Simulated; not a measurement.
# What PBE and HSE06 cost for Li16Nb16O47

The system is a supercell of composition Li16Nb16O47. A run at the HSE06 level (79 atoms, 1×1×1 k mesh) finished in 1.7 min, on 8 threads of an Arm Neoverse V2.

Cell: 79 atoms, edges of 11.101 Å, angles of 55.7°, 11.04 Å³ per atom. Single points with forces, computed with an electronic-structure code. Settings: no spin polarisation. Each run used 8 threads of an Arm Neoverse V2.

| Method | Basis | k mesh | Gap (eV) | Largest force (eV/Å) | Wall time |
| --- | --- | --- | --- | --- | --- |
| PBE | PAW (an earlier set), 420 eV | 1×1×1 shifted | 0.25 | 0.250 | 9.5 s |
| r²SCAN | PAW (an earlier set), 500 eV | 1×1×1 | 0.37 | 0.198 | 11 s |
| HSE06 | PAW (an earlier set), 420 eV | 1×1×1 | 0.79 | 0.705 | 1.7 min |

No ratio to PBE is drawn for r²SCAN or HSE06, since the runs differ in settings. At one k point in this cell, the results of HSE06 may be off.

The HSE06 run was launched with `dft run input.yaml --threads 8 --pin off --max-ram 19783MiB --backend cpu --events-out ev --progress --plain --runs-dir out`.

Each time is the wall time of a single run on a host shared with other jobs, which makes it rough. The times of the program are those of a development build of December 2026. Gaps lie between the cell's highest filled and lowest empty level on the k mesh. The 1×1×1 mesh is coarse, and a denser one would cost more. The results hold for the settings shown, and need not be converged.
